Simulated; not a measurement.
# CH8AlFN2 at 2 levels of theory: results, times and hardware

CH8AlFN2 (SMILES NC[NH2+][AlH2-][F]) has 13 atoms, and is taken here as neutral and with spin multiplicity 1. A run at the r²SCAN-D4/def2-SVP level (114 basis functions) needed 2.8 s, on 2 threads of an Arm Neoverse V1. Every run below took under ten seconds.

Neighbour distances include: Al–F 1.66 Å, Al–N 2.08 Å, C–N 1.42 to 1.49 Å, Al–H 1.55 Å. Single points, computed with an electronic-structure code. Each run used 2 threads of an Arm Neoverse V1.

| Method | Basis | Energy (hartree) | Wall time | Notes |
| --- | --- | --- | --- | --- |
| r²SCAN-D4 | def2-SVP (114 functions) | −494.36111 | 2.8 s | no search from other starts |
| HF | STO-3G (37 functions) | −486.63545 | 0.24 s |  |

No cost ratio is given, since the runs differ in settings.

The r²SCAN-D4/def2-SVP run was launched with `dft run input.yaml --threads 2 --pin off --max-ram 4350MiB --events-out events.jsonl --progress --plain --runs-dir runs`.

Times are wall-clock times, each measured once on a shared host, where other jobs can slow it. The times of the program are those of a development build of December 2026. Unless noted, its times include a search for a lower state from other starts. The results hold for the settings shown, and need not be converged.
